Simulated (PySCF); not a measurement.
# The cost of calculations on Si2PH5Cl2

Si2PH5Cl2 (SMILES Cl[SiH2]P[SiH2]Cl) has 10 atoms, and is taken here as neutral and with spin multiplicity 1. A run at the CCSD/def2-SVP level (115 basis functions) needed 37 s in PySCF, on 1 thread of an Intel Xeon at 2.5 GHz (Skylake/Cascade Lake). Every run below took under five minutes.

Neighbour distances: Si–Cl 2.01 to 2.02 Å, Si–P 2.24 Å, P–H 1.38 Å, Si–H 1.46 Å. Single points, computed with PySCF 2.14.0. Hardware for each run: 1 thread of an Intel Xeon at 2.5 GHz (Skylake/Cascade Lake).

| Method | Basis | Energy (hartree) | Correlation energy (hartree) | HOMO–LUMO gap (eV) | Dipole (D) | Wall time | Notes |
| --- | --- | --- | --- | --- | --- | --- | --- |
| TPSS | 6-311+G** (180 functions) | −1844.00489 | – | 5.47 | 1.04 | 4.6 min | also forces |
| HF | def2-SVP (115 functions) | −1840.04341 | – | 13.36 | 0.97 | 33 s | also forces |
| B3LYP | cc-pVDZ (115 functions) | −1843.92850 | – | 6.96 | 0.92 | 1.8 min | also forces |
| PBE0 | def2-SVP (115 functions) | −1842.59049 | – | 7.40 | 0.88 | 1.7 min | also forces |
| ωB97X | def2-SVP (115 functions) | −1843.25375 | – | 11.74 | 0.90 | 2.4 min | also forces |
| CCSD | def2-SVP (115 functions) | −1840.69242 | −0.64901 | – | – | 37 s | 25 frozen orbitals |

On like hardware and at like settings, PBE0/def2-SVP took about 3.1 times as long as HF/def2-SVP. No ratio to HF/def2-SVP is drawn for B3LYP/cc-pVDZ or CCSD/def2-SVP, since the runs differ in settings.

The CCSD/def2-SVP run was launched with `OMP_NUM_THREADS=1 python input.py`.

Each time is the wall time of a single run on a shared host, where other jobs can slow it. The results hold for the settings shown, and need not be converged.
